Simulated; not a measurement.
# What HF and r²SCAN cost for C4H10Si2

C4H10Si2 (SMILES C1CC12C[SiH2][SiH2]2) has 16 atoms, and is taken here as neutral and with spin multiplicity 1. A run at the r²SCAN-D4/def2-SVP level (142 basis functions) finished in 1.9 s, on 4 threads of an Arm Neoverse V1. Every run below took under ten seconds.

Neighbour distances include: Si–Si 2.33 Å, Si–C 1.91 to 1.93 Å, C–C 1.49 to 1.53 Å, Si–H 1.47 Å. Single points, computed with an electronic-structure code. Each one ran with 4 threads of an Arm Neoverse V1.

| Method | Basis | Energy (hartree) | Wall time | Notes |
| --- | --- | --- | --- | --- |
| r²SCAN-D4 | def2-SVP (142 functions) | −736.92334 | 1.9 s | no search from other starts |
| HF | STO-3G (48 functions) | −726.62774 | 0.18 s |  |

No cost ratio is given, since the runs differ in settings.

The r²SCAN-D4/def2-SVP run was launched with `dft run input.yaml --threads 4 --pin off --max-ram 7830MiB --events-out events.jsonl --progress --plain --runs-dir runs`.

Times are wall-clock times, each measured once on a shared host, where other jobs can slow it. The times of the program are those of a development build of December 2026. Unless noted, its times include a search for a lower state from other starts. Results belong to these settings; their convergence is not shown here.
